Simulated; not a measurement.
# What PBE and HSE06 cost for Si30As2

The system is a supercell of composition Si30As2 with a charge of +2 per cell. A run at the HSE06 level (32 atoms, 1×1×1 shifted k mesh) took 23 s, on 8 threads of an Arm Neoverse V2, building on an earlier run. Every run below took under a minute.

Cell: 32 atoms, edges of 9.474 Å, angles of 109.5°, 20.46 Å³ per atom. Single points with forces, run with an electronic-structure code. Settings: a 1×1×1 shifted k mesh; no spin polarisation. Each run used 8 threads of an Arm Neoverse V2.

| Method | Basis | Gap (eV) | Largest force (eV/Å) | Wall time | Notes |
| --- | --- | --- | --- | --- | --- |
| PBE | PAW (an earlier set), 550 eV | 1.25 | 0.028 | 3.3 s |  |
| r²SCAN | PAW (an earlier set), 500 eV | 1.47 | 0.113 | 4.7 s |  |
| HSE06 | PAW (an earlier set), 420 eV | – | 0.188 | 23 s | started from an earlier run; also populations and analysis of states |

No ratio to PBE is drawn for r²SCAN or HSE06, since the runs differ in settings. At one k point in this cell, the results of HSE06 may be off.

The HSE06 run was launched with `dft run input.yaml --threads 8 --pin off --max-ram 19783MiB --backend cpu --events-out ev --progress --plain --runs-dir out`.

Times are wall-clock times, each measured once on a shared host, where other jobs can slow it. The program was a development build of December 2026, and later builds may differ in speed. Gaps lie between the cell's highest filled and lowest empty level on the k mesh. The 1×1×1 mesh is coarse, and a denser one would cost more. The results hold for the settings shown, and need not be converged.
